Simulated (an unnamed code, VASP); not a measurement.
# What PBEsol and HSE06 cost for W2B

The system is a crystal of composition W2B. A run at the HSE06 level (6 atoms, 6×6×6 k mesh) took 15 s in the unnamed code, on 8 threads of an Intel Xeon 6975P-C (Granite Rapids).

Cell: 6 atoms, space group I4/mcm, edges of 4.579 Å, angles of 105.6°, 105.6° and 117.5°, 12.14 Å³ per atom. Single points with forces and stress, run with the unnamed code. Settings: no spin polarisation.

| Method | Basis | k mesh | Gap (eV) | Pressure (GPa) | Largest force (eV/Å) | Wall time | Hardware |
| --- | --- | --- | --- | --- | --- | --- | --- |
| PBEsol | PAW (an earlier set), 420 eV | 4×4×4 | none | 0.0 | 0.140 | 0.90 s | 3 threads, Intel Xeon at 2.3 GHz |
| r²SCAN | PAW (an earlier set), 500 eV | 10×10×10 | none | 3.9 | 0.009 | 8.1 s | 4 threads, Intel Xeon Platinum 8259CL (Cascade Lake) |
| HSE06 | PAW (an earlier set), 420 eV | 6×6×6 | none | 1.7 | 0.034 | 15 s | 8 threads, Intel Xeon 6975P-C (Granite Rapids) |

No ratio to PBEsol is drawn for r²SCAN or HSE06, since the runs differ in hardware and settings.

Starting cell: 6 atoms, space group I4/mcm, edges of 4.596 Å, angles of 105.4°, 105.4° and 117.9°, 12.26 Å³ per atom. Relaxations of cell and atoms, run with VASP 6.6.1. Settings: plane waves to 600 eV with PAW (B, W_sv); a 10×10×10 k mesh; no spin polarisation. Hardware for each run: 2 MPI ranks on an Intel Xeon 6975P-C (Granite Rapids).

| Method | Relaxed volume (Å³/atom) | Gap (eV) |
| --- | --- | --- |
| LDA | 11.99 | none |
| r²SCAN | 12.30 | none |

The cell relaxes to 12.30 Å³ per atom with r²SCAN, against 11.99 with LDA.

The HSE06 run was launched with `dft run input.yaml --threads 8 --pin off --max-ram 22528MiB --backend cpu --events-out ev --progress --plain --runs-dir out`.

Times are wall-clock times, each measured once on a host shared with other jobs, which makes it rough. The times of the unnamed code are those of a development build of December 2026. The results hold for the settings shown, and need not be converged.
